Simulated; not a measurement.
# B3Si4 at 3 levels of theory: results, times and hardware

B3Si4 has 7 atoms, and is taken here with a charge of −1 and with spin multiplicity 3, which need not be its ground state. A run at the PBE0-D4/def2-TZVPD level (283 basis functions) finished in 58 s, on 4 threads of an Arm Neoverse V2.

Neighbour distances: Si–Si 2.30 to 2.36 Å, B–Si 1.92 to 2.16 Å, B–B 1.57 to 1.80 Å. Single points, computed with an electronic-structure code. Settings: def2-TZVPD (283 functions); unrestricted; no search from other starts. Each one ran with 4 threads of an Arm Neoverse V2.
- PBE-D4 (started from an earlier run): 10 s; energy −1231.82978 hartree
- r²SCAN-D4 (started from an earlier run): 22 s; energy −1232.35251 hartree
- PBE0-D4: 58 s; energy −1231.92237 hartree

No ratio to PBE-D4 is drawn for r²SCAN-D4 or PBE0-D4, because of different settings or a start from an earlier run. The highest filled level lies above zero in at least one run, where the extra charge is then held only by the finite basis.

The PBE0-D4 run was launched with `dft run in.yaml --threads 4 --pin off --events-out ev --progress --plain --max-ram 4787MiB`.

Each time is the wall time of a single run on a shared host, where other jobs can slow it. The program was a development build of December 2026, and later builds may differ in speed. Results belong to these settings; their convergence is not shown here.
